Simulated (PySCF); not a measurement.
# The cost of calculations on C2H4Si

The system is C2H4Si in a periodic box. A run at the G₀W₀@PBE0 level (7 atoms, 1×1×1 k mesh) took 28 s in PySCF, on 2 threads of an Intel Xeon at 2.7 GHz, building on an earlier run.

Cell: 7 atoms, edges of 12.000, 14.000 and 12.000 Å, angles of 90°. Single points, run with PySCF 2.14.0. Settings: Gaussian basis pob-tzvp-rev2 (all-electron); a 1×1×1 k mesh; no spin polarisation; integrals read from an earlier run. Each one ran with 2 threads of an Intel Xeon at 2.7 GHz.
- RPA@PBE (7 frozen bands; time includes a second solve with a finite-size correction): 29 s; correlation energy −2.471 eV/atom
- G₀W₀@PBE0 (7 frozen bands): 28 s; gap 13.21 eV

No cost ratio is given, because of a start from an earlier run. The 13.21 eV of G₀W₀@PBE0 is a quasiparticle gap; its starting point has 8.48 eV.

The G₀W₀@PBE0 run was launched with `OMP_NUM_THREADS=2 python -u run.py > log`.

Each time is the wall time of a single run on a shared host, where other jobs can slow it. Gaps lie between the cell's highest filled and lowest empty level on the k mesh. Results belong to these settings; their convergence is not shown here.
